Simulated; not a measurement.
# How long does r²SCAN take for LiFeS2?

The system is a crystal of composition LiFeS2. A run at the r²SCAN level (4 atoms, 15×15×8 k mesh) took 2.6 min, on 1 thread of an Arm Neoverse V1, building on an earlier run. Every run below took under five minutes.

Cell: 4 atoms, space group P-3m1, edges of 3.407, 3.407 and 5.716 Å, angles of 90°, 90° and 120°, 14.37 Å³ per atom. Single points with populations, run with an electronic-structure code. Settings: a 15×15×8 k mesh; spin-polarised. Each run used 1 thread of an Arm Neoverse V1.
- LDA (plane waves to 420 eV with PAW; also forces, stress, bands on a path, DOS and Bader charges): 2.2 min; no gap, pressure −7.7 GPa, largest force 0.544 eV/Å, net moment 1.00 μB
- PBE (plane waves to 420 eV with PAW; started from an earlier run; also forces, stress, bands on a path, DOS, Bader charges and fields on a grid): 1.9 min; no gap, pressure 0.0 GPa, largest force 0.000 eV/Å, net moment 1.00 μB
- r²SCAN (plane waves to 500 eV with PAW; started from an earlier run; also analysis of states): 2.6 min; gap 0.48 eV, net moment 1.00 μB

No ratio to PBE is drawn for r²SCAN, since the runs differ in settings.

The r²SCAN run was launched with `dft run input.yaml --threads 1 --pin off --max-ram 2560MiB --backend cpu --events-out ev --progress --plain --runs-dir out`.

Each time is the wall time of a single run on a host shared with other jobs, which makes it rough. The times of the program are those of a development build of December 2026. With spin, its times can include a search for a lower state. Gaps are read on the k mesh, which can miss the band edges. Some runs may not have reached the lowest state. Results belong to these settings; their convergence is not shown here.
